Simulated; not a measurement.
# The cost of calculations on C4H6BF3O

C4H6BF3O (SMILES OCC(=CCF)B(F)F) has 15 atoms, and is taken here as neutral and with spin multiplicity 1. A run at the CCSD(T)/def2-SVP level (156 basis functions) finished in 77 s, on 4 threads of an Arm Neoverse V1.

Neighbour distances include: C–F 1.39 Å, C–O 1.42 Å, B–F 1.34 Å, C–C 1.36 to 1.52 Å. Single points, run with an electronic-structure code. Each run used 4 threads of an Arm Neoverse V1.

| Method | Basis | Energy (hartree) | Correlation energy (hartree) | Wall time | Notes |
| --- | --- | --- | --- | --- | --- |
| MP2 | def2-TZVPP (363 functions) | −554.89224 | −1.72747 | 13 s | 9 frozen orbitals |
| CCSD(T) | def2-SVP (156 functions) | −553.93853 | −1.43991 | 77 s | 9 frozen orbitals |

No ratio is drawn from the two times, since the runs differ in settings.

Another geometry was used too. Neighbour distances include: C–F 1.38 Å, C–O 1.40 Å, B–F 1.32 Å, C–C 1.34 to 1.52 Å. Single point, computed with an electronic-structure code. Settings: def2-SVP (156 functions); no search from other starts. r²SCAN-D4 took 2.4 s on 4 threads of an Arm Neoverse V1. Result: energy −555.03771 hartree.

The CCSD(T)/def2-SVP run was launched with `dft run input.yaml --threads 4 --pin off --max-ram 7830MiB --events-out events.jsonl --progress --plain --runs-dir runs`.

Each time is the wall time of a single run on a shared host, where other jobs can slow it. The program was a development build of December 2026, and later builds may differ in speed. Unless noted, its times include a search for a lower state from other starts. Results belong to these settings; their convergence is not shown here.
